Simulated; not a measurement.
# The cost of calculations on BGeHO

BGeHO has 4 atoms, and is taken here with a charge of +1 and with spin multiplicity 2. A run at the CCSDT(Q)/cc-pVDZ level (60 basis functions) finished in 4.4 s, on one NVIDIA H100 GPU and 2 threads of an AMD EPYC 7R13 (Zen 3).

Neighbour distances: Ge–O 1.84 Å, B–O 1.28 Å, Ge–H 1.60 Å. Single points, computed with an electronic-structure code.

| Method | Basis | Energy (hartree) | Correlation energy (hartree) | Wall time | Hardware | Notes |
| --- | --- | --- | --- | --- | --- | --- |
| PBE | cc-pVDZ (60 functions) | −2176.85576 | – | 4.3 s | 1 thread, AMD EPYC 7R13 (Zen 3) | unrestricted |
| r²SCAN | cc-pVDZ (60 functions) | −2177.22146 | – | 6.0 s | 1 thread, AMD EPYC 7R13 (Zen 3) | unrestricted |
| HF | cc-pVDZ (60 functions) | −2175.16177 | – | 4.8 s | 1 thread, AMD EPYC 7R13 (Zen 3) | unrestricted |
| B3LYP | cc-pVDZ (60 functions) | −2177.33928 | – | 5.5 s | 1 thread, AMD EPYC 7R13 (Zen 3) | unrestricted |
| HSE06 | cc-pVDZ (60 functions) | −2176.90277 | – | 5.0 s | 1 thread, AMD EPYC 7R13 (Zen 3) | unrestricted |
| PBE0 | cc-pVDZ (60 functions) | −2176.90678 | – | 2.9 s | 1 thread, AMD EPYC 7R13 (Zen 3) | unrestricted |
| B2PLYP | cc-pVDZ (60 functions) | −2176.78794 | – | 3.9 s | 1 thread, AMD EPYC 7R13 (Zen 3) | 16 frozen orbitals; unrestricted |
| RPA@PBE | cc-pVDZ (60 functions) | −2175.62167 | −0.51481 | 7.0 s | 1 thread, AMD EPYC 7R13 (Zen 3) | 16 frozen orbitals; unrestricted |
| CCSD(T) | cc-pVDZ (60 functions) | −2175.48756 | −0.32749 | 8.5 s | 1 thread, AMD EPYC 7R13 (Zen 3) | 16 frozen orbitals; restricted open-shell |
| CCSD(T) | cc-pVTZ (117 functions) | −2175.66524 | −0.40024 | 15 s | 1 × NVIDIA H100 + 2 threads, AMD EPYC 7R13 (Zen 3) | 16 frozen orbitals; restricted open-shell; also forces |
| CCSDT(Q) | cc-pVDZ (60 functions) | −2175.48933 | −0.32925 | 4.4 s | 1 × NVIDIA H100 + 2 threads, AMD EPYC 7R13 (Zen 3) | 16 frozen orbitals; restricted open-shell |

No ratio to PBE/cc-pVDZ is drawn for the higher levels, because of different hardware or settings or searches for a lower state. CCSDT(Q)/cc-pVDZ lies 1.77 millihartree below CCSD(T)/cc-pVDZ.

The CCSDT(Q)/cc-pVDZ run was launched with `dft run in.yaml --threads 2 --pin off --events-out ev --progress --plain --max-ram 15360MiB --backend cuda --devices 0, --max-vram 18GiB`.

Each time is the wall time of a single run on a shared host, where other jobs can slow it. Other jobs may have used the GPU too. The program was a development build of December 2026, and later builds may differ in speed. Unless noted, its times include a search for a lower state from other starts. Results belong to these settings; their convergence is not shown here.
